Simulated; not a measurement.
# What HF and PBE0 cost for AlBSiH5

AlBSiH5 (SMILES B[SiH2][AlH]) has 8 atoms, and is taken here as neutral and with spin multiplicity 2. A geometry optimisation at the PBE0-D4/def2-TZVP level (135 basis functions) took 76 s, on 2 threads of an Arm Neoverse V2. Every run below took under five minutes.

Neighbour distances at the start include: Al–Si 2.48 Å, B–Si 1.91 Å, Si–H 1.52 Å, Al–H 1.64 Å. Geometry optimisations, computed with an electronic-structure code. Settings: unrestricted.
- HF (cc-pVDZ, 75 functions): 27 s on 1 thread of an Intel Xeon 6975P-C (Granite Rapids); energy −558.37065 hartree, dipole 0.51 D
- PBE0-D4 (def2-TZVP, 135 functions): 76 s on 2 threads of an Arm Neoverse V2; energy −559.44136 hartree, dipole 1.46 D

No cost ratio is given, since the runs differ in hardware and settings.

The PBE0-D4/def2-TZVP run was launched with `dft run in.yaml --threads 2 --pin off --events-out ev --progress --plain --max-ram 4352MiB`.

Times are wall-clock times, each measured once on a host shared with other jobs, which makes it rough. The times of the program are those of a development build of December 2026. Unless noted, its times include a search for a lower state from other starts. The results hold for the settings shown, and need not be converged.
